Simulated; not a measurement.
# What HF and r²SCAN cost for C3H5BeF

C3H5BeF has 10 atoms, and is taken here as neutral and with spin multiplicity 1. A run at the r²SCAN-D4/def2-SVP level (90 basis functions) took 1.4 s, on 2 threads of an Arm Neoverse V1. Every run below took under ten seconds.

Neighbour distances include: C–F 1.39 Å, Be–F 1.69 Å, C–C 1.33 to 1.49 Å, Be–C 1.73 Å. Single points, computed with an electronic-structure code. Each run used 2 threads of an Arm Neoverse V1.
- r²SCAN-D4 (def2-SVP, 90 functions; no search from other starts): 1.4 s; energy −231.56878 hartree
- HF (STO-3G, 30 functions): 0.12 s; energy −227.60481 hartree

No cost ratio is given, since the runs differ in settings.

The r²SCAN-D4/def2-SVP run was launched with `dft run input.yaml --threads 2 --pin off --max-ram 4350MiB --events-out events.jsonl --progress --plain --runs-dir runs`.

Each time is the wall time of a single run on a host shared with other jobs, which makes it rough. The times of the program are those of a development build of December 2026. Unless noted, its times include a search for a lower state from other starts. The results hold for the settings shown, and need not be converged.
